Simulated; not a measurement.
# Timings for CH7NS: PBE, CCSD(T) and more

CH7NS (SMILES CS.N) has 10 atoms, and is taken here as neutral and with spin multiplicity 1. A run at the CCSD(T)/def2-TZVPPD level (244 basis functions) finished in 87 s, on 4 threads of an Arm Neoverse V1.

Neighbour distances: C–S 1.81 Å, S–H 1.34 Å, N–H 1.01 Å, C–H 1.09 Å. No bond of normal length joins NH3 and CH4S, which come within 2.55 Å. Single points, run with an electronic-structure code. Hardware for each run: 4 threads of an Arm Neoverse V1.

| Method | Basis | Energy (hartree) | Correlation energy (hartree) | HOMO–LUMO gap (eV) | Wall time | Notes |
| --- | --- | --- | --- | --- | --- | --- |
| BLYP-D4 | def2-TZVPPD (244 functions) | −495.27493 | – | – | 2.7 s |  |
| PBE-D4 | def2-TZVPPD (244 functions) | −495.01739 | – | – | 2.6 s |  |
| B97M-V | def2-TZVPPD (244 functions) | −495.20511 | – | – | 8.5 s |  |
| r²SCAN-D4 | def2-TZVPPD (244 functions) | −495.22857 | – | – | 3.8 s |  |
| HF | STO-3G (26 functions) | −488.35059 | – | – | 0.10 s |  |
| B3LYP-D4 | def2-TZVPPD (244 functions) | −495.35336 | – | – | 3.5 s |  |
| PBE0-D4 | def2-TZVPPD (244 functions) | −495.06306 | – | 6.71 | 3.0 s |  |
| ωB97M-V | def2-TZVPPD (244 functions) | −495.23265 | – | – | 8.5 s |  |
| B2PLYP | def2-TZVPPD (244 functions) | −495.10296 | – | – | 7.0 s | 7 frozen orbitals |
| MP2 | def2-QZVPPD (436 functions) | −494.63813 | −0.64656 | – | 19 s | 7 frozen orbitals |
| CCSD(T) | def2-TZVPPD (244 functions) | −494.65151 | −0.67537 | – | 87 s | 7 frozen orbitals |

With matching settings and hardware, ωB97M-V/def2-TZVPPD took about 3.2 times as long as PBE-D4/def2-TZVPPD, B2PLYP/def2-TZVPPD about 2.7 times and CCSD(T)/def2-TZVPPD about 33 times. No ratio to PBE-D4/def2-TZVPPD is drawn for MP2/def2-QZVPPD, since the runs differ in settings.

The CCSD(T)/def2-TZVPPD run was launched with `dft run in.yaml --threads 4 --pin off --events-out ev --progress --plain --max-ram 9574MiB`.

Each time is the wall time of a single run on a host shared with other jobs, which makes it rough. The times of the program are those of a development build of December 2026. Unless noted, its times include a search for a lower state from other starts. Results belong to these settings; their convergence is not shown here.
